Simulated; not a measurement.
Timings for GeCl: PBE, CCSDTQ and more

GeCl has 2 atoms, and is taken here with a charge of +1 and with spin multiplicity 3, which need not be its ground state. A run at the CCSDTQ/cc-pVDZ level (45 basis functions) finished in 27 s, on one NVIDIA H100 GPU and 2 threads of an AMD EPYC 7R13 (Zen 3).

Neighbour distances: Ge–Cl 2.12 Å. Single points, run with an electronic-structure code. Settings: unrestricted.

Method    Basis                   Energy (hartree)  Correlation energy (hartree)  Wall time  Hardware                                            Notes
PBE       cc-pVDZ (45 functions)  −2536.25839       –                             3.4 s      1 thread, AMD EPYC 7R13 (Zen 3)
r²SCAN    cc-pVDZ (45 functions)  −2536.71305       –                             9.0 s      1 thread, AMD EPYC 7R13 (Zen 3)
HF        cc-pVDZ (45 functions)  −2534.47668       –                             1.2 s      1 thread, AMD EPYC 7R13 (Zen 3)
B3LYP     cc-pVDZ (45 functions)  −2536.81688       –                             2.5 s      1 thread, AMD EPYC 7R13 (Zen 3)
PBE0      cc-pVDZ (45 functions)  −2536.34577       –                             1.5 s      1 thread, AMD EPYC 7R13 (Zen 3)
ωB97M-V   cc-pVDZ (45 functions)  −2536.62459       –                             5.5 s      1 thread, AMD EPYC 7R13 (Zen 3)
B2PLYP    cc-pVDZ (45 functions)  −2536.20203       –                             5.5 s      1 thread, AMD EPYC 7R13 (Zen 3)                     19 frozen orbitals
RPA@PBE   cc-pVDZ (45 functions)  −2534.75769       −0.30999                      6.0 s      1 thread, AMD EPYC 7R13 (Zen 3)                     19 frozen orbitals
CCSD(T)   cc-pVDZ (45 functions)  −2534.67171       −0.19503                      5.5 s      1 thread, AMD EPYC 7R13 (Zen 3)                     19 frozen orbitals
CCSD(T)   cc-pVTZ (77 functions)  −2534.83115       −0.26232                      22 s       1 thread, Arm Neoverse V1                           19 frozen orbitals; also forces
CCSDT(Q)  cc-pVDZ (45 functions)  −2534.67322       −0.19653                      11 s       1 thread, AMD EPYC 7R13 (Zen 3)                     19 frozen orbitals
CCSDTQ    cc-pVDZ (45 functions)  −2534.67315       −0.19646                      27 s       1 × NVIDIA H100 + 2 threads, AMD EPYC 7R13 (Zen 3)  19 frozen orbitals

No ratio to PBE/cc-pVDZ is drawn for the higher levels, because of different hardware or settings or searches for a lower state. CCSDTQ/cc-pVDZ lies 1.44 millihartree below CCSD(T)/cc-pVDZ.

The CCSDTQ/cc-pVDZ run was launched with:
    dft run in.yaml --threads 2 --pin off --events-out ev --progress --plain --max-ram 24576MiB --backend cuda --devices 0, --max-vram 18GiB

Each time is the wall time of a single run on a shared host, where other jobs can slow it. Other jobs may have used the GPU too. The times of the program are those of a development build of December 2026. Unless noted, its times include a search for a lower state from other starts. The results hold for the settings shown, and need not be converged.
